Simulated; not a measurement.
# NbSi16N24 at 2 levels of theory: results, times and hardware

The system is a supercell of composition NbSi16N24 with a charge of +1 per cell. A run at the HSE06 level (41 atoms, 1×1×1 shifted k mesh) needed 1.8 min, on 7 threads of an Arm Neoverse V2. Every run below took under five minutes.

Starting cell: 41 atoms, edges of 7.625, 7.625 and 8.731 Å, angles of 90°, 90° and 120°, 10.72 Å³ per atom. Relaxation of the atoms, computed with an electronic-structure code. Further output: populations. Settings: plane waves to 420 eV with PAW; a 1×1×1 shifted k mesh; no spin polarisation; symmetry off. PBEsol took 30 s on 7 threads of an Arm Neoverse V2. Result: gap 0.11 eV.

Cell: 41 atoms, edges of 7.625, 7.625 and 8.731 Å, angles of 90°, 90° and 120°, 10.72 Å³ per atom. Its atoms' positions may differ from those above. Single point with forces, populations and analysis of states, run with an electronic-structure code. Settings: plane waves to 420 eV with PAW; a 1×1×1 shifted k mesh; spin-polarised; symmetry off. HSE06 took 1.8 min on 7 threads of an Arm Neoverse V2. Result: gap 1.36 eV, largest force 1.206 eV/Å, net moment 4.00 μB.

At one k point in this cell, the results of HSE06 may be off. The forces show that the atoms are well away from equilibrium.

The HSE06 run was launched with `dft run in.yaml --threads 7 --pin off --max-ram 13300MiB --runs-dir r --events-out ev --progress --plain`.

Each time is the wall time of a single run on a host shared with other jobs, which makes it rough. The times of the program are those of a development build of December 2026. With spin, its times can include a search for a lower state. Gaps lie between the cell's highest filled and lowest empty level on the k mesh. The 1×1×1 mesh is coarse, and a denser one would cost more. Results belong to these settings; their convergence is not shown here.
